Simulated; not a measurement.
# Li3I3 at 2 levels of theory: results, times and hardware

Li3I3 has 6 atoms, and is taken here with a charge of +1 and with spin multiplicity 2. A run at the PBE0-D4/def2-TZVP level (192 basis functions) took 9.5 s, on 4 threads of an Arm Neoverse V1, building on an earlier run. Every run below took under ten seconds.

Neighbour distances: I–I 3.28 Å, Li–I 2.65 to 2.80 Å. Single points, run with an electronic-structure code. Settings: def2-TZVP (192 functions); unrestricted; no search from other starts; core potential; started from an earlier run. Hardware for each run: 4 threads of an Arm Neoverse V1.

| Method | Energy (hartree) | Wall time |
| --- | --- | --- |
| PBE-D4 | −915.62961 | 4.6 s |
| PBE0-D4 | −915.72242 | 9.5 s |

No cost ratio is given, because of a start from an earlier run.

The PBE0-D4 run was launched with `dft run in.yaml --threads 4 --pin off --events-out ev --progress --plain --max-ram 3916MiB`.

Each time is the wall time of a single run on a shared host, where other jobs can slow it. The program was a development build of December 2026, and later builds may differ in speed. The results hold for the settings shown, and need not be converged.
